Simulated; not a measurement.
# What PBE and B3LYP cost for Cu3Se

Cu3Se has 4 atoms, and is taken here with a charge of +1 and with spin multiplicity 5, which need not be its ground state. A run at the B3LYP-D4/def2-TZVP level (183 basis functions) needed 11 s, on 4 threads of an Arm Neoverse V2, building on an earlier run. Every run below took under a minute.

Neighbour distances: Cu–Se 2.37 Å, Cu–Cu 2.29 Å. Single points, run with an electronic-structure code. Settings: unrestricted; no search from other starts. Hardware for each run: 4 threads of an Arm Neoverse V2.

| Method | Basis | Energy (hartree) | Wall time | Notes |
| --- | --- | --- | --- | --- |
| PBE-D4 | def2-TZVP (183 functions) | −7321.77195 | 6.0 s | started from an earlier run |
| r²SCAN-D4 | def2-TZVP (183 functions) | −7322.80070 | 15 s | started from an earlier run |
| HF | 6-31G (108 functions) | −7315.21105 | 21 s |  |
| B3LYP-D4 | def2-TZVP (183 functions) | −7323.01349 | 11 s | started from an earlier run |
| PBE0-D4 | def2-TZVP (183 functions) | −7321.80947 | 14 s | started from an earlier run |
| ωB97M-V | def2-TZVP (183 functions) | −7322.39845 | 49 s | started from an earlier run |

No ratio to PBE-D4/def2-TZVP is drawn for the higher levels, because of a start from an earlier run.

The B3LYP-D4/def2-TZVP run was launched with `dft run in.yaml --threads 4 --pin off --events-out ev --progress --plain --max-ram 4787MiB`.

Each time is the wall time of a single run on a shared host, where other jobs can slow it. The times of the program are those of a development build of December 2026. Results belong to these settings; their convergence is not shown here.
